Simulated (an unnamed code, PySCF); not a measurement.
# C2H9AlO2Si at 4 levels of theory: results, times and hardware

C2H9AlO2Si (SMILES CC[O][AlH][O][SiH3]) has 15 atoms, and is taken here as neutral and with spin multiplicity 1. A run at the CCSD(T)/def2-SVP level (137 basis functions) finished in 16 s in the unnamed code, on 4 threads of an Arm Neoverse V1.

Neighbour distances include: Si–O 1.65 Å, Al–O 1.69 Å, C–O 1.39 Å, C–C 1.52 Å. Single points, run with the unnamed code. Each one ran with 4 threads of an Arm Neoverse V1.
- MP2 (def2-TZVPP, 334 functions; 14 frozen orbitals): 6.6 s; energy −762.84872 hartree, correlation energy −1.02201 hartree
- CCSD(T) (def2-SVP, 137 functions; 14 frozen orbitals): 16 s; energy −762.25660 hartree, correlation energy −0.89813 hartree

No ratio is drawn from the two times, since the runs differ in settings.

Another geometry was used too. Neighbour distances include: Si–O 1.63 Å, Al–O 1.64 to 1.68 Å, C–O 1.40 Å, C–C 1.52 Å. NMR calculation with field gradients, run with PySCF 2.14.0 (with in-house routines). Settings: pcSseg-1 (161 functions); density fitting; PBE0. Result: mean C shielding 142.4 ppm, mean H shielding 28.15 ppm, HOMO–LUMO gap 8.00 eV.

Neighbour distances include: Si–O 1.63 Å, Al–O 1.64 to 1.68 Å, C–O 1.40 Å, C–C 1.52 Å. Single point, computed with the unnamed code. Settings: def2-SVP (137 functions); no search from other starts. r²SCAN-D4 took 1.7 s on 4 threads of an Arm Neoverse V1. Result: energy −763.59949 hartree.

The CCSD(T)/def2-SVP run was launched with `dft run input.yaml --threads 4 --pin off --max-ram 7830MiB --events-out events.jsonl --progress --plain --runs-dir runs`.

Each time is the wall time of a single run on a host shared with other jobs, which makes it rough. The unnamed code was a development build of December 2026, and later builds may differ in speed. Unless noted, its times include a search for a lower state from other starts. Results belong to these settings; their convergence is not shown here.
